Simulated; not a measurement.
# How long does r²SCAN take for CH3AlBrGa?

CH3AlBrGa has 7 atoms, and is taken here as neutral and with spin multiplicity 1. A run at the r²SCAN-D4/def2-SVP level (111 basis functions) needed 1.8 s, on 2 threads of an Intel Xeon at 2.7 GHz. Every run below took under ten seconds.

Neighbour distances: Ga–Br 2.43 Å, Al–C 2.02 Å, C–H 1.11 Å. No bond of normal length joins CH3Al and GaBr, which come within 2.93 Å. Single points, run with an electronic-structure code. Each one ran with 2 threads of an Intel Xeon at 2.7 GHz.
- r²SCAN-D4 (def2-SVP, 111 functions; no search from other starts): 1.8 s; energy −4780.64153 hartree
- HF (STO-3G, 53 functions): 2.6 s; energy −4723.66260 hartree

No cost ratio is given, since the runs differ in settings.

The r²SCAN-D4/def2-SVP run was launched with `dft run input.yaml --threads 2 --pin off --max-ram 4350MiB --events-out events.jsonl --progress --plain --runs-dir runs`.

Each time is the wall time of a single run on a host shared with other jobs, which makes it rough. The program was a development build of December 2026, and later builds may differ in speed. Unless noted, its times include a search for a lower state from other starts. Results belong to these settings; their convergence is not shown here.
